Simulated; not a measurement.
# The cost of calculations on In3H7O8

In3H7O8 has 18 atoms, and is taken here with a charge of −1 and with spin multiplicity 2. A run at the PBE0-D4/def2-SVP level (225 basis functions) finished in 15 s, on 4 threads of an Arm Neoverse V2. Every run below took under a minute.

Neighbour distances: In–In 2.97 to 3.27 Å, In–O 2.01 to 2.32 Å, O–H 0.98 Å. Single points, computed with an electronic-structure code. Settings: def2-SVP (225 functions); unrestricted; no search from other starts; core potential. Each one ran with 4 threads of an Arm Neoverse V2.

| Method | Energy (hartree) | Wall time | Notes |
| --- | --- | --- | --- |
| PBE-D4 | −1175.59226 | 9.0 s | started from an earlier run |
| B97M-V | −1176.00093 | 37 s | started from an earlier run |
| PBE0-D4 | −1175.55531 | 15 s |  |

No ratio to PBE-D4 is drawn for B97M-V or PBE0-D4, because of different settings or a start from an earlier run. The highest filled level lies above zero in at least one run, where the extra charge is then held only by the finite basis.

The PBE0-D4 run was launched with `dft run in.yaml --threads 4 --pin off --events-out ev --progress --plain --max-ram 6963MiB`.

Times are wall-clock times, each measured once on a shared host, where other jobs can slow it. The times of the program are those of a development build of December 2026. The results hold for the settings shown, and need not be converged.
